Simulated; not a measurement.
# GePNH5Cl: results and run times by method

GePNH5Cl has 9 atoms, and is taken here with a charge of −1 and with spin multiplicity 2. A run at the RPA@PBE/6-31G* level (92 basis functions) finished in 13 s, on 4 threads of an Arm Neoverse V1.

Neighbour distances include: Ge–Cl 2.18 Å, Ge–P 2.31 Å, Ge–N 1.82 Å, Ge–H 1.53 Å. Single point, run with an electronic-structure code. Settings: 6-31G* (92 functions); unrestricted. RPA@PBE (20 frozen orbitals) took 13 s on 4 threads of an Arm Neoverse V1. Result: energy −2933.57583 hartree, correlation energy −1.03220 hartree.

Another geometry was used too. Neighbour distances include: Ge–Cl 2.29 Å, Ge–P 2.42 Å, Ge–N 1.91 Å, Ge–H 1.61 Å. The geometry need not be a minimum. Single point with forces, computed with an electronic-structure code. Settings: def2-mTZVPP (139 functions); restricted open-shell. SVWN5 took 2.4 s on 4 threads of an Arm Neoverse V1. Result: energy −2930.02766 hartree.

The RPA@PBE/6-31G* run was launched with `dft run in.yaml --threads 4 --pin off --events-out ev --progress --plain --max-ram 10444MiB`.

Times are wall-clock times, each measured once on a shared host, where other jobs can slow it. The times of the program are those of a development build of December 2026. Unless noted, its times include a search for a lower state from other starts. Results belong to these settings; their convergence is not shown here.
